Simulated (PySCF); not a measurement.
# Timings for PrOF: PBE and B3LYP

PrOF has 3 atoms, and is taken here as neutral and with spin multiplicity 1. A run at the B3LYP level (61 basis functions) finished in 1.8 s in PySCF, on 2 threads of an Arm Neoverse V1, building on an earlier run. Every run below took under ten seconds.

Neighbour distances: Pr–F 2.11 Å, Pr–O 1.88 Å. Single points with forces, computed with PySCF 2.14.0. Settings: Pr lcecp-1-SVP with ECP48, O def2-SVP, F def2-SVP (61 functions); density fitting; 2 f electrons in the core, outside the multiplicity; started from an earlier run. Each run used 2 threads of an Arm Neoverse V1.

| Method | Energy (hartree) | HOMO–LUMO gap (eV) | Dipole (D) | Wall time |
| --- | --- | --- | --- | --- |
| PBE | −207.75778 | 2.66 | 6.88 | 2.0 s |
| B3LYP | −207.91143 | 4.08 | 7.40 | 1.8 s |

No ratio is drawn from the two times, because of a start from an earlier run.

The B3LYP run was launched with `OMP_NUM_THREADS=2 python run.py`.

Each time is the wall time of a single run on a shared host, where other jobs can slow it. The results hold for the settings shown, and need not be converged.
